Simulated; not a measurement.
# CrH2O4 at 3 levels of theory: results, times and hardware

CrH2O4 has 7 atoms, and is taken here as neutral and with spin multiplicity 3, which need not be its ground state. A run at the PBE0-D4/def2-TZVP level (181 basis functions) took 18 s, on 4 threads of an Arm Neoverse V1.

Neighbour distances: Cr–O 1.56 to 1.75 Å, O–H 0.98 Å. Single points, run with an electronic-structure code. Settings: def2-TZVP (181 functions); unrestricted; no search from other starts. Hardware for each run: 4 threads of an Arm Neoverse V1.
- PBE-D4 (started from an earlier run): 6.5 s; energy −1346.21492 hartree
- r²SCAN-D4 (started from an earlier run): 29 s; energy −1346.55785 hartree
- PBE0-D4: 18 s; energy −1346.14099 hartree

No ratio to PBE-D4 is drawn for r²SCAN-D4 or PBE0-D4, because of different settings or a start from an earlier run.

The PBE0-D4 run was launched with `dft run in.yaml --threads 4 --pin off --events-out ev --progress --plain --max-ram 3916MiB`.

Times are wall-clock times, each measured once on a host shared with other jobs, which makes it rough. The times of the program are those of a development build of December 2026. Results belong to these settings; their convergence is not shown here.
